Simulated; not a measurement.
# CH4B2S: results and run times by method

CH4B2S has 8 atoms, and is taken here as neutral and with spin multiplicity 1. A run at the CCSD(T)/def2-TZVPP level (191 basis functions) needed 46 s, on 2 threads of an Arm Neoverse V1.

Neighbour distances include: C–S 1.88 Å, B–S 1.72 Å, B–C 1.52 to 1.56 Å, C–H 1.09 Å. Single points, computed with an electronic-structure code. Settings: def2-TZVPP (191 functions). Each run used 2 threads of an Arm Neoverse V1.

| Method | Energy (hartree) | Correlation energy (hartree) | HOMO–LUMO gap (eV) | Wall time | Notes |
| --- | --- | --- | --- | --- | --- |
| PBE-D4 | −488.10963 | – | – | 2.0 s |  |
| r²SCAN-D4 | −488.33148 | – | – | 4.3 s |  |
| B3LYP-D4 | −488.45655 | – | – | 2.6 s |  |
| PBE0-D4 | −488.16011 | – | 5.77 | 2.8 s |  |
| ωB97M-V | −488.34687 | – | – | 8.0 s |  |
| CCSD(T) | −487.71346 | −0.60267 | – | 46 s | 8 frozen orbitals |

With matching settings and hardware, r²SCAN-D4 took about 2.1 times as long as PBE-D4, ωB97M-V about 3.9 times and CCSD(T) about 22 times.

The CCSD(T) run was launched with `dft run in.yaml --threads 2 --pin off --events-out ev --progress --plain --max-ram 4352MiB`.

Each time is the wall time of a single run on a shared host, where other jobs can slow it. The times of the program are those of a development build of December 2026. Unless noted, its times include a search for a lower state from other starts. The results hold for the settings shown, and need not be converged.
